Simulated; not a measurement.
# CH3I: results and run times by method

CH3I (SMILES I.[CH2]) has 5 atoms, and is taken here as neutral and with spin multiplicity 1. A run at the r²SCAN-D4/def2-SVP level (55 basis functions) needed 1.5 s, on 1 thread of an Arm Neoverse V1.

Neighbour distances: I–H 1.57 Å, C–H 1.10 Å. No bond of normal length joins CH2 and HI, which come within 3.39 Å. Single points, computed with an electronic-structure code. Hardware for each run: 1 thread of an Arm Neoverse V1.
- r²SCAN-D4 (def2-SVP, 55 functions; no search from other starts; core potential): 1.5 s; energy −337.47053 hartree
- HF (STO-3G, 35 functions): 0.24 s; energy −6889.62488 hartree

No ratio is drawn from the two times, since the runs differ in settings.

The r²SCAN-D4/def2-SVP run was launched with `dft run input.yaml --threads 1 --pin off --max-ram 2610MiB --events-out events.jsonl --progress --plain --runs-dir runs`.

Each time is the wall time of a single run on a shared host, where other jobs can slow it. The program was a development build of December 2026, and later builds may differ in speed. Unless noted, its times include a search for a lower state from other starts. The results hold for the settings shown, and need not be converged.
